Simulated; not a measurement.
The cost of calculations on ThN

The system is a crystal of composition ThN. A run at the HSE06 level (4 atoms, 8×8×4 k mesh) needed 2.2 min, on 2 threads of an Intel Xeon Platinum 8259CL (Cascade Lake). Every run below took under five minutes.

Cell: 4 atoms, space group P6_3/mmc, edges of 3.601, 3.601 and 6.169 Å, angles of 90°, 90° and 120°, 17.32 Å³ per atom. Single points with forces, stress, populations and fields on a grid, run with an electronic-structure code. Settings: no spin polarisation. Each run used 2 threads of an Intel Xeon Platinum 8259CL (Cascade Lake).

Method  Basis        k mesh   Gap (eV)  Pressure (GPa)  Wall time  Notes
PBE     PAW, 420 eV  12×12×6  none      0.0             30 s       also bands on a path, DOS and Bader charges
r²SCAN  PAW, 500 eV  12×12×6  none      −0.1            12 s
HSE06   PAW, 420 eV  8×8×4    none      −2.7            2.2 min

No ratio to PBE is drawn for r²SCAN or HSE06, since the runs differ in settings.

The HSE06 run was launched with:
    dft run input.yaml --threads 2 --pin off --max-ram 3072MiB --backend cpu --events-out ev --progress --plain --runs-dir out

Each time is the wall time of a single run on a shared host, where other jobs can slow it. The times of the program are those of a development build of December 2026. Results belong to these settings; their convergence is not shown here.
